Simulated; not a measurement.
# How long does PBE0 take for C3H4N2O3S?

C3H4N2O3S (SMILES O=S(=O)(O)c1c[nH]cn1) has 13 atoms, and is taken here as neutral and with spin multiplicity 3, which need not be its ground state. A run at the PBE0/def2-SVPD level (228 basis functions) took 19 s, on 4 threads of an Arm Neoverse V1.

Neighbour distances include: S–O 1.47 to 1.66 Å, C–S 1.77 Å, C–N 1.32 to 1.38 Å, C–C 1.39 Å. Single point, run with an electronic-structure code. Settings: def2-SVPD (228 functions); unrestricted. PBE0 took 19 s on 4 threads of an Arm Neoverse V1. Result: energy −848.81651 hartree.

Another geometry was used too. Neighbour distances include: S–O 1.42 to 1.60 Å, C–S 1.77 Å, C–N 1.30 to 1.36 Å, C–C 1.37 Å. Single point, run with an electronic-structure code. Settings: def2-SVP (150 functions); unrestricted; no search from other starts. r²SCAN-D4 took 6.0 s on 4 threads of an Arm Neoverse V1. Result: energy −849.13741 hartree.

The PBE0/def2-SVPD run was launched with `dft run input.yaml --threads 4 --pin off --max-ram 7830MiB --events-out events.jsonl --progress --plain --runs-dir runs`.

Each time is the wall time of a single run on a host shared with other jobs, which makes it rough. The times of the program are those of a development build of December 2026. Unless noted, its times include a search for a lower state from other starts. The results hold for the settings shown, and need not be converged.
